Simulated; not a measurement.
# WAl4 at 3 levels of theory: results, times and hardware

WAl4 has 5 atoms, and is taken here with a charge of −1 and with spin multiplicity 2. A run at the PBE0-D4/def2-TZVPD level (215 basis functions) finished in 18 s, on 4 threads of an Arm Neoverse V2.

Neighbour distances: W–Al 2.49 to 2.50 Å, Al–Al 2.66 Å. Single points, run with an electronic-structure code. Settings: def2-TZVPD (215 functions); unrestricted; no search from other starts; core potential. Each one ran with 4 threads of an Arm Neoverse V2.

| Method | Energy (hartree) | Wall time | Notes |
| --- | --- | --- | --- |
| PBE-D4 | −1036.39024 | 6.5 s | started from an earlier run |
| r²SCAN-D4 | −1036.78232 | 42 s | started from an earlier run |
| PBE0-D4 | −1036.39361 | 18 s |  |

No ratio to PBE-D4 is drawn for r²SCAN-D4 or PBE0-D4, because of different settings or a start from an earlier run. ⟨S²⟩ of the unrestricted determinant reaches 1.02, against 0.75 for a pure spin state.

The PBE0-D4 run was launched with `dft run in.yaml --threads 4 --pin off --events-out ev --progress --plain --max-ram 4787MiB`.

Each time is the wall time of a single run on a host shared with other jobs, which makes it rough. The program was a development build of December 2026, and later builds may differ in speed. Results belong to these settings; their convergence is not shown here.
